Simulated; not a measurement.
# Timings for CClFSi: PBE, CCSD(T) and more

CClFSi has 4 atoms, and is taken here as neutral and with spin multiplicity 1. A run at the CCSD(T)/def2-TZVPP level (146 basis functions) finished in 7.0 s, on 2 threads of an Intel Xeon 6975P-C (Granite Rapids). Every run below took under ten seconds.

Neighbour distances: Si–Cl 2.06 Å, Si–C 1.71 Å, C–F 1.27 Å. Single points, run with an electronic-structure code. Settings: def2-TZVPP (146 functions). Each run used 2 threads of an Intel Xeon 6975P-C (Granite Rapids).

| Method | Energy (hartree) | Correlation energy (hartree) | HOMO–LUMO gap (eV) | Wall time | Notes |
| --- | --- | --- | --- | --- | --- |
| PBE-D4 | −887.15121 | – | – | 0.65 s |  |
| r²SCAN-D4 | −887.49443 | – | – | 1.3 s |  |
| B3LYP-D4 | −887.65041 | – | – | 0.90 s |  |
| PBE0-D4 | −887.19757 | – | 2.97 | 0.90 s |  |
| ωB97M-V | −887.53551 | – | – | 2.5 s |  |
| CCSD(T) | −886.44381 | −0.75245 | – | 7.0 s | 12 frozen orbitals |

On like hardware and at like settings, ωB97M-V took about 1.9 times as long as r²SCAN-D4, and CCSD(T) about 5.4 times. No ratio to r²SCAN-D4 is drawn for B3LYP-D4 or PBE0-D4, because of a very short run.

The CCSD(T) run was launched with `dft run in.yaml --threads 2 --pin off --events-out ev --progress --plain --max-ram 4352MiB`.

Times are wall-clock times, each measured once on a shared host, where other jobs can slow it. The program was a development build of December 2026, and later builds may differ in speed. Unless noted, its times include a search for a lower state from other starts. The results hold for the settings shown, and need not be converged.
